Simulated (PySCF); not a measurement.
What r²SCAN and CAM-B3LYP cost for C5H10O3Si

C5H10O3Si (SMILES CC(=O)C1CO[SiH2]OC1) has 19 atoms, and is taken here as neutral and with spin multiplicity 1. An NMR calculation at the CAM-B3LYP/pcSseg-1 level (210 basis functions) took 80 s in PySCF, on 1 thread of an Arm Neoverse V2.

Neighbour distances include: Si–O 1.64 Å, C–O 1.20 to 1.41 Å, C–C 1.50 to 1.55 Å, Si–H 1.44 Å. NMR calculation, run with PySCF 2.14.0 (with in-house routines). Settings: pcSseg-1 (210 functions); density fitting; continuum solvent, tetrahydrofuran. CAM-B3LYP took 80 s on 1 thread of an Arm Neoverse V2. Result: mean C shielding 94.7 ppm, mean H shielding 27.86 ppm, HOMO–LUMO gap 9.47 eV.

The geometry is the same as above. Single point, computed with PySCF 2.14.0 (with in-house routines). Settings: pcseg-1 (180 functions); density fitting; continuum solvent, tetrahydrofuran. r²SCAN took 35 s on 1 thread of an Arm Neoverse V2. Result: energy −711.41384 hartree, HOMO–LUMO gap 4.63 eV, dipole 2.42 D.

Each time is the wall time of a single run on a shared host, where other jobs can slow it. Results belong to these settings; their convergence is not shown here.
